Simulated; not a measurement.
# Timings for Ga7AlO12: PBEsol and r²SCAN

The system is a periodic cell of composition Ga7AlO12. A run at the r²SCAN level (120 atoms, 1×1×1 shifted k mesh) took 18 s, on one NVIDIA H100 GPU and 4 threads of an AMD EPYC 7R13 (Zen 3). Every run below took under a minute.

Cell: 120 atoms, space group P1, edges of 12.222, 9.094 and 11.575 Å, angles of 90°, 103.8° and 90°, 10.41 Å³ per atom. Single point with forces, populations and analysis of states, computed with an electronic-structure code. Settings: plane waves to 500 eV with PAW; a 1×1×1 shifted k mesh; no spin polarisation; symmetry off. r²SCAN took 18 s on one NVIDIA H100 GPU and 4 threads of an AMD EPYC 7R13 (Zen 3). Result: gap 4.07 eV, largest force 0.145 eV/Å.

Starting cell: 120 atoms, space group P1, edges of 12.222, 9.096 and 11.579 Å, angles of 90°, 103.8° and 90°, 10.42 Å³ per atom. Relaxation of the atoms and part of the cell, computed with an electronic-structure code. Further output: populations. Settings: plane waves to 420 eV with PAW; a 1×1×1 shifted k mesh; no spin polarisation; symmetry off. PBEsol took 26 s on one NVIDIA H100 GPU and 4 threads of an AMD EPYC 7R13 (Zen 3). Result: relaxed volume 10.41 Å³/atom, gap 3.35 eV.

The r²SCAN run was launched with `dft run in.yaml --threads 4 --pin off --max-ram 61750MiB --runs-dir r --events-out ev --progress --plain --backend cuda --devices 0, --max-vram 37GiB`.

Each time is the wall time of a single run on a host shared with other jobs, which makes it rough. Other jobs may have used the GPU too. The times of the program are those of a development build of December 2026. Gaps are read on the k mesh, which can miss the band edges. The results hold for the settings shown, and need not be converged.
